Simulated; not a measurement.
How long does PBE-QIDH take for CoSi4?

CoSi4 has 5 atoms, and is taken here as neutral and with spin multiplicity 2. A run at the PBE-QIDH/def2-TZVP level (193 basis functions) took 55 s, on 4 threads of an Arm Neoverse V2, building on an earlier run. Every run below took under five minutes.

Neighbour distances: Co–Si 2.23 Å, Si–Si 2.28 to 2.32 Å. Single points, computed with an electronic-structure code. Settings: def2-TZVP (193 functions); unrestricted; no search from other starts; started from an earlier run. Each one ran with 4 threads of an Arm Neoverse V2.

Method     Energy (hartree)  Dipole (D)  Wall time  Notes
PBE-D4     −2539.90940       3.62        25 s       also forces
r²SCAN-D4  −2540.58012       –           81 s
PBE0-D4    −2539.98893       –           53 s
PBE-QIDH   −2539.43311       –           55 s       25 frozen orbitals

No ratio to PBE-D4 is drawn for r²SCAN-D4, PBE0-D4 or PBE-QIDH, since the runs differ in settings. ⟨S²⟩ of the unrestricted determinant reaches 1.86, against 0.75 for a pure spin state.

The PBE-QIDH run was launched with:
    dft run in.yaml --threads 4 --pin off --events-out ev --progress --plain --max-ram 4787MiB

Times are wall-clock times, each measured once on a host shared with other jobs, which makes it rough. The program was a development build of December 2026, and later builds may differ in speed. The results hold for the settings shown, and need not be converged.
